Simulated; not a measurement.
# BSiH5O at 8 levels of theory: results, times and hardware

BSiH5O has 8 atoms, and is taken here with a charge of +1 and with spin multiplicity 2. A run at the CCSD(T)/def2-TZVPP level (174 basis functions) took 89 s, on 2 threads of an Arm Neoverse V2. Every run below took under five minutes.

Neighbour distances include: Si–O 1.65 Å, B–Si 2.00 Å, Si–H 1.49 to 1.50 Å, O–H 0.96 Å. Single points, computed with an electronic-structure code. Settings: unrestricted. Each one ran with 2 threads of an Arm Neoverse V2.

| Method | Basis | Energy (hartree) | Correlation energy (hartree) | Wall time | Notes |
| --- | --- | --- | --- | --- | --- |
| PBE-D4 | def2-TZVPP (174 functions) | −391.97242 | – | 3.1 s |  |
| r²SCAN-D4 | def2-TZVPP (174 functions) | −392.16566 | – | 7.0 s |  |
| B3LYP-D4 | def2-TZVPP (174 functions) | −392.28365 | – | 4.5 s |  |
| PBE0-D4 | def2-TZVPP (174 functions) | −392.00194 | – | 3.8 s |  |
| ωB97M-V | def2-TZVPP (174 functions) | −392.16654 | – | 13 s |  |
| B2PLYP | def2-TZVPP (174 functions) | −392.04254 | – | 10 s | 7 frozen orbitals |
| MP2 | def2-QZVPP (334 functions) | −391.57963 | −0.47554 | 24 s | 7 frozen orbitals |
| CCSD(T) | def2-TZVPP (174 functions) | −391.58813 | −0.49862 | 89 s | 7 frozen orbitals |

No ratio to PBE-D4/def2-TZVPP is drawn for the higher levels, because of different settings or searches for a lower state.

The CCSD(T)/def2-TZVPP run was launched with `dft run in.yaml --threads 2 --pin off --events-out ev --progress --plain --max-ram 4352MiB`.

Times are wall-clock times, each measured once on a host shared with other jobs, which makes it rough. The times of the program are those of a development build of December 2026. Unless noted, its times include a search for a lower state from other starts. The results hold for the settings shown, and need not be converged.
